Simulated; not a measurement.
CHAlS2 at 2 levels of theory: results, times and hardware

CHAlS2 (SMILES S=[CH][Al+][S-]) has 5 atoms, and is taken here as neutral and with spin multiplicity 1. A run at the r²SCAN-D4/def2-SVP level (73 basis functions) finished in 3.6 s, on 1 thread of an Intel Xeon at 2.5 GHz (Skylake/Cascade Lake). Every run below took under ten seconds.

Neighbour distances: Al–S 2.06 Å, C–S 1.65 Å, Al–C 2.01 Å, C–H 1.10 Å. Single points, run with an electronic-structure code. Each one ran with 1 thread of an Intel Xeon at 2.5 GHz (Skylake/Cascade Lake).

Method     Basis                    Energy (hartree)  Wall time  Notes
r²SCAN-D4  def2-SVP (73 functions)  −1077.05588       3.6 s      no search from other starts
HF         STO-3G (33 functions)    −1063.25946       0.73 s

No cost ratio is given, since the runs differ in settings.

The r²SCAN-D4/def2-SVP run was launched with:
    dft run input.yaml --threads 1 --pin off --max-ram 2610MiB --events-out events.jsonl --progress --plain --runs-dir runs

Each time is the wall time of a single run on a host shared with other jobs, which makes it rough. The program was a development build of December 2026, and later builds may differ in speed. Unless noted, its times include a search for a lower state from other starts. The results hold for the settings shown, and need not be converged.
